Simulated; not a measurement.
# Ga16O25 at 4 levels of theory: results, times and hardware

The system is a supercell of composition Ga16O25 with a charge of −1 per cell. A run at the HSE06 level (41 atoms, 1×1×1 shifted k mesh) took 2.1 min, on 8 threads of an Intel Xeon Platinum 8259CL (Cascade Lake), building on an earlier run. Every run below took under five minutes.

Cell: 41 atoms, edges of 5.399, 10.798 and 10.798 Å, angles of 55.9°, 9.82 Å³ per atom. Single points with forces, run with an electronic-structure code. Settings: a 1×1×1 shifted k mesh; spin-polarised; total moment held. Each run used 8 threads of an Intel Xeon Platinum 8259CL (Cascade Lake).
- LDA (plane waves to 420 eV with PAW (an earlier set)): 6.6 s; gap 0.05 eV, largest force 0.532 eV/Å, net moment 1.00 μB
- PBE (plane waves to 550 eV with PAW (an earlier set)): 9.7 s; gap 0.06 eV, largest force 0.009 eV/Å, net moment 1.00 μB
- r²SCAN (plane waves to 500 eV with PAW (an earlier set)): 14 s; gap 0.10 eV, largest force 0.344 eV/Å, net moment 1.00 μB
- HSE06 (plane waves to 420 eV with PAW (an earlier set); started from an earlier run; also populations, field gradients and analysis of states): 2.1 min; gap 0.52 eV, largest force 1.125 eV/Å, net moment 1.00 μB

No ratio to PBE is drawn for r²SCAN or HSE06, since the runs differ in settings. From LDA to HSE06 the gap goes from 0.05 to 0.52 eV. At one k point in this cell, the results of HSE06 may be off.

The HSE06 run was launched with `dft run input.yaml --threads 8 --pin off --max-ram 18841MiB --backend cpu --events-out ev --progress --plain --runs-dir out`.

Each time is the wall time of a single run on a shared host, where other jobs can slow it. The times of the program are those of a development build of December 2026. With spin, its times can include a search for a lower state. Gaps lie between the cell's highest filled and lowest empty level on the k mesh. The 1×1×1 mesh is coarse, and a denser one would cost more. Results belong to these settings; their convergence is not shown here.
